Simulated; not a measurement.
# Li9H8 at 6 levels of theory: results, times and hardware

Li9H8 has 17 atoms, and is taken here with a charge of +1 and with spin multiplicity 1. A run at the CCSD(T)/def2-TZVP level (174 basis functions) needed 58 s, on 4 threads of an Arm Neoverse V1, building on an earlier run. Every run below took under a minute.

Neighbour distances: Li–Li 2.44 to 3.18 Å, Li–H 1.69 to 1.91 Å. Single points, run with an electronic-structure code. Settings: def2-TZVP (174 functions); no search from other starts; started from an earlier run. Each run used 4 threads of an Arm Neoverse V1.
- LDA: 1.1 s; energy −71.12469 hartree, HOMO–LUMO gap 3.84 eV
- PBE-D4 (also forces): 2.4 s; energy −72.23974 hartree, HOMO–LUMO gap 3.92 eV
- r²SCAN-D4: 3.5 s; energy −72.42427 hartree, HOMO–LUMO gap 4.69 eV
- PBE0-D4: 2.1 s; energy −72.29493 hartree, HOMO–LUMO gap 5.65 eV
- ωB97X-V: 12 s; energy −72.45065 hartree, HOMO–LUMO gap 9.41 eV
- CCSD(T) (no frozen orbitals): 58 s; energy −72.26350 hartree, correlation energy −0.56431 hartree

No ratio to PBE-D4 is drawn for the higher levels, since the runs differ in settings.

The CCSD(T) run was launched with `dft run in.yaml --threads 4 --pin off --events-out ev --progress --plain --max-ram 3916MiB`.

Each time is the wall time of a single run on a shared host, where other jobs can slow it. The times of the program are those of a development build of December 2026. The results hold for the settings shown, and need not be converged.
